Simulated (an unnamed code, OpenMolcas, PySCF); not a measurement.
# The cost of calculations on P2H2

P2H2 has 4 atoms, and is taken here with a charge of +1 and with spin multiplicity 2. A run at the CCSDT(Q)/cc-pVTZ level (96 basis functions) needed 29 s in the unnamed code, on one NVIDIA H100 GPU and 2 threads of an AMD EPYC 7R13 (Zen 3).

Neighbour distances: P–P 2.16 Å, P–H 1.43 Å. Single points, computed with the unnamed code. Settings: unrestricted.

| Method | Basis | Energy (hartree) | Correlation energy (hartree) | Wall time | Hardware | Notes |
| --- | --- | --- | --- | --- | --- | --- |
| PBE | cc-pVTZ (96 functions) | −683.21772 | – | 7.5 s | 1 × NVIDIA H100 + 2 threads, AMD EPYC 7R13 (Zen 3) |  |
| r²SCAN | cc-pVTZ (96 functions) | −683.47841 | – | 7.5 s | 1 × NVIDIA H100 + 2 threads, AMD EPYC 7R13 (Zen 3) | also forces |
| HF | cc-pVTZ (96 functions) | −682.31661 | – | 7.0 s | 1 thread, AMD EPYC 7R13 (Zen 3) |  |
| B3LYP | cc-pVTZ (96 functions) | −683.57246 | – | 6.5 s | 1 × NVIDIA H100 + 2 threads, AMD EPYC 7R13 (Zen 3) |  |
| HSE06 | cc-pVTZ (96 functions) | −683.25705 | – | 12 s | 1 × NVIDIA H100 + 2 threads, AMD EPYC 7R13 (Zen 3) |  |
| PBE0 | cc-pVTZ (96 functions) | −683.27066 | – | 4.3 s | 1 × NVIDIA H100 + 2 threads, AMD EPYC 7R13 (Zen 3) | also forces |
| B2PLYP | cc-pVTZ (96 functions) | −683.28194 | – | 25 s | 1 × NVIDIA H100 + 2 threads, AMD EPYC 7R13 (Zen 3) | 10 frozen orbitals |
| RPA@PBE | cc-pVTZ (96 functions) | −682.77482 | −0.50320 | 15 s | 1 × NVIDIA H100 + 2 threads, AMD EPYC 7R13 (Zen 3) | 10 frozen orbitals |
| CCSD(T) | def2-TZVPP (112 functions) | −682.60250 | −0.29492 | 10 s | 1 × NVIDIA H100 + 2 threads, AMD EPYC 7R13 (Zen 3) | 10 frozen orbitals |
| CCSDT(Q) | cc-pVTZ (96 functions) | −682.61593 | −0.29930 | 29 s | 1 × NVIDIA H100 + 2 threads, AMD EPYC 7R13 (Zen 3) | 10 frozen orbitals |

No ratio to PBE/cc-pVTZ is drawn for the higher levels, because of different settings or searches for a lower state. ⟨S²⟩ of the unrestricted determinant reaches 1.41, against 0.75 for a pure spin state. The T1 diagnostic reaches 0.098, so coupled cluster is less dependable here than usual.

Another geometry was used too. Neighbour distances: P–P 2.02 Å, P–H 1.40 Å. Single points, computed with PySCF 2.14.0. Settings: STO-3G (20 functions); unrestricted. Each one ran with 1 thread of an AMD EPYC 9R45 (Zen 5).

| Method | Energy (hartree) | Correlation energy (hartree) | Notes |
| --- | --- | --- | --- |
| PBE | −675.53837 | – |  |
| r²SCAN | −675.83941 | – |  |
| PBE0 | −675.60706 | – |  |
| B2PLYP | −675.58368 | – | 10 frozen orbitals |
| MP2 | −674.81147 | −0.11146 | 10 frozen orbitals |
| CISD | −674.82999 | −0.12997 | 10 frozen orbitals |
| CCSD(T) | −674.84376 | −0.14374 | 10 frozen orbitals |
| CCSDT | −674.84420 | −0.14419 | 10 frozen orbitals |

No ratio to PBE is drawn for the higher levels, because of a very short run. CCSDT lies 0.44 millihartree below CCSD(T).

The geometry is the same as just above. Single points, computed with OpenMolcas 26.06. Settings: STO-3G (20 functions). Each run used 1 thread of an Arm Neoverse V1.

| Method | Energy (hartree) | Notes |
| --- | --- | --- |
| PBE | −675.53836 | unrestricted |
| r²SCAN | −675.83946 | unrestricted |
| HF | −674.73395 | unrestricted |
| B3LYP | −675.87634 | unrestricted |
| CCSD(T) | −674.81103 | 10 frozen orbitals; restricted open-shell |

⟨S²⟩ of the unrestricted determinant reaches 1.50, against 0.75 for a pure spin state.

The CCSDT(Q)/cc-pVTZ run was launched with `dft run in.yaml --threads 2 --pin off --events-out ev --progress --plain --max-ram 24576MiB --backend cuda --devices 0, --max-vram 18GiB`.

Times are wall-clock times, each measured once on a shared host, where other jobs can slow it. Other jobs may have used the GPU too. The unnamed code was a development build of December 2026, and later builds may differ in speed. Unless noted, its times include a search for a lower state from other starts. Results belong to these settings; their convergence is not shown here.
